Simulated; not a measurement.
C5H7F3S: results and run times by method

C5H7F3S (SMILES CC(F)(F)CC(=S)CF) has 16 atoms, and is taken here as neutral and with spin multiplicity 1. A run at the r²SCAN-D4/def2-SVP level (165 basis functions) needed 2.9 s, on 4 threads of an Arm Neoverse V1. Every run below took under ten seconds.

Neighbour distances: C–S 1.62 Å, C–F 1.36 to 1.37 Å, C–C 1.50 to 1.54 Å, C–H 1.09 to 1.10 Å. Single points, run with an electronic-structure code. Each run used 4 threads of an Arm Neoverse V1.

Method     Basis                     Energy (hartree)  Wall time  Notes
r²SCAN-D4  def2-SVP (165 functions)  −891.68767        2.9 s      no search from other starts
HF         STO-3G (56 functions)     −878.35859        0.30 s

No cost ratio is given, since the runs differ in settings.

The r²SCAN-D4/def2-SVP run was launched with:
    dft run input.yaml --threads 4 --pin off --max-ram 7830MiB --events-out events.jsonl --progress --plain --runs-dir runs

Times are wall-clock times, each measured once on a shared host, where other jobs can slow it. The times of the program are those of a development build of December 2026. Unless noted, its times include a search for a lower state from other starts. Results belong to these settings; their convergence is not shown here.
